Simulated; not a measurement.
# What BLYP and CCSD(T) cost for CH7GeNSi

CH7GeNSi (SMILES [NH2][GeH]1[CH2][SiH2]1) has 11 atoms, and is taken here as neutral and with spin multiplicity 1. A run at the CCSD(T)/def2-TZVPP level (250 basis functions) took 42 s, on 4 threads of an Intel Xeon 6975P-C (Granite Rapids). Every run below took under a minute.

Neighbour distances include: Ge–Si 2.30 Å, Ge–N 1.84 Å, Ge–C 2.00 Å, Si–C 1.89 Å. Single points, computed with an electronic-structure code. Each run used 4 threads of an Intel Xeon 6975P-C (Granite Rapids).

| Method | Basis | Energy (hartree) | Correlation energy (hartree) | HOMO–LUMO gap (eV) | Dipole (D) | Wall time | Notes |
| --- | --- | --- | --- | --- | --- | --- | --- |
| BLYP-D4 | def2-TZVPP (250 functions) | −2463.60551 | – | 4.35 | – | 1.1 s |  |
| revPBE-D4 | def2-TZVPP (250 functions) | −2463.35989 | – | 4.46 | – | 1.3 s |  |
| B97M-V | def2-TZVPP (250 functions) | −2463.11723 | – | 4.84 | – | 3.8 s |  |
| r²SCAN-D4 | def2-TZVPP (250 functions) | −2463.49661 | – | 4.90 | 1.00 | 2.4 s | also forces |
| HSE06-D4 | def2-TZVPP (250 functions) | −2463.08279 | – | 5.51 | – | 2.1 s |  |
| LC-ωPBE | def2-TZVPP (250 functions) | −2463.16280 | – | 10.86 | – | 1.9 s |  |
| PBE0-D4 | def2-TZVPP (250 functions) | −2463.09495 | – | 6.27 | – | 1.9 s |  |
| B2PLYP | def2-TZVPP (250 functions) | −2463.00947 | – | – | – | 3.4 s | 16 frozen orbitals |
| MP2 | def2-QZVPP (483 functions) | −2461.82956 | −1.06931 | – | – | 14 s | 16 frozen orbitals |
| RPA@PBE | def2-TZVPP (250 functions) | −2461.91643 | −1.27493 | – | – | 2.9 s | 16 frozen orbitals |
| CCSD(T) | def2-TZVPP (250 functions) | −2461.54530 | −0.84019 | – | – | 42 s | 16 frozen orbitals |

On like hardware and at like settings, B2PLYP/def2-TZVPP took about 2.9 times as long as BLYP-D4/def2-TZVPP, RPA@PBE/def2-TZVPP about 2.5 times and CCSD(T)/def2-TZVPP about 36 times. No ratio to BLYP-D4/def2-TZVPP is drawn for r²SCAN-D4/def2-TZVPP or MP2/def2-QZVPP, since the runs differ in settings.

The CCSD(T)/def2-TZVPP run was launched with `dft run in.yaml --threads 4 --pin off --events-out ev --progress --plain --max-ram 10444MiB`.

Times are wall-clock times, each measured once on a shared host, where other jobs can slow it. The program was a development build of December 2026, and later builds may differ in speed. Unless noted, its times include a search for a lower state from other starts. The results hold for the settings shown, and need not be converged.
